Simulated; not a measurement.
# What r²SCAN and CCSD(T) cost for C2H3Ga

C2H3Ga (SMILES C=[CH][Ga]) has 6 atoms, and is taken here as neutral and with spin multiplicity 1. A run at the CCSD(T)/def2-TZVPP level (152 basis functions) needed 15 s, on 1 thread of an Intel Xeon 6975P-C (Granite Rapids). Every run below took under a minute.

Neighbour distances: Ga–C 2.05 Å, C–C 1.35 Å, C–H 1.11 Å. Single points, computed with an electronic-structure code. Each run used 1 thread of an Intel Xeon 6975P-C (Granite Rapids).
- PBE0 (def2-TZVPD, 155 functions; also forces): 2.8 s; energy −2002.49463 hartree, HOMO–LUMO gap 4.37 eV, dipole 0.49 D
- CCSD(T) (def2-TZVPP, 152 functions; 11 frozen orbitals): 15 s; energy −2001.28375 hartree, correlation energy −0.56944 hartree

No ratio is drawn from the two times, since the runs differ in settings.

Another geometry was used too. Neighbour distances: Ga–C 2.13 Å, C–C 1.34 Å, C–H 1.09 to 1.10 Å. Single point, computed with an electronic-structure code. Settings: def2-SVP (75 functions); no search from other starts. r²SCAN-D4 took 0.80 s on 1 thread of an Intel Xeon 6975P-C (Granite Rapids). Result: energy −2002.45023 hartree.

The CCSD(T)/def2-TZVPP run was launched with `dft run input.yaml --threads 1 --pin off --max-ram 2610MiB --events-out events.jsonl --progress --plain --runs-dir runs`.

Each time is the wall time of a single run on a host shared with other jobs, which makes it rough. The times of the program are those of a development build of December 2026. Unless noted, its times include a search for a lower state from other starts. The results hold for the settings shown, and need not be converged.
